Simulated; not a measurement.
# Timings for AlH3Cl: PBE and PBE0

AlH3Cl has 5 atoms, and is taken here as neutral and with spin multiplicity 2. A geometry optimisation at the PBE0-D4/def2-SVPD level (75 basis functions) finished in 5.1 s, on 2 threads of an Intel Xeon 6975P-C (Granite Rapids). Every run below took under ten seconds.

Neighbour distances at the start: Cl–H 1.35 Å, Al–H 1.60 Å. No bond of normal length joins AlH2 and HCl, which come within 2.75 Å. Geometry optimisation, computed with an electronic-structure code. Settings: def2-SVPD (75 functions); unrestricted. PBE0-D4 took 5.1 s on 2 threads of an Intel Xeon 6975P-C (Granite Rapids). Result: energy −703.88118 hartree, dipole 2.19 D.

Neighbour distances at the start: Cl–H 1.35 Å, Al–H 1.62 Å. No bond of normal length joins AlH2 and HCl, which come within 2.75 Å. Geometry optimisation, computed with an electronic-structure code. Settings: def2-SVP (51 functions); unrestricted. PBE-D4 took 9.8 s on 1 thread of an Intel Xeon Platinum 8375C (Ice Lake). Result: energy −703.80066 hartree, dipole 2.06 D.

The PBE0-D4/def2-SVPD run was launched with `dft run input.yaml --threads 2 --pin off --max-ram 3072MiB --backend cpu --events-out ev --progress --plain --runs-dir out`.

Each time is the wall time of a single run on a host shared with other jobs, which makes it rough. The times of the program are those of a development build of December 2026. Unless noted, its times include a search for a lower state from other starts. Results belong to these settings; their convergence is not shown here.
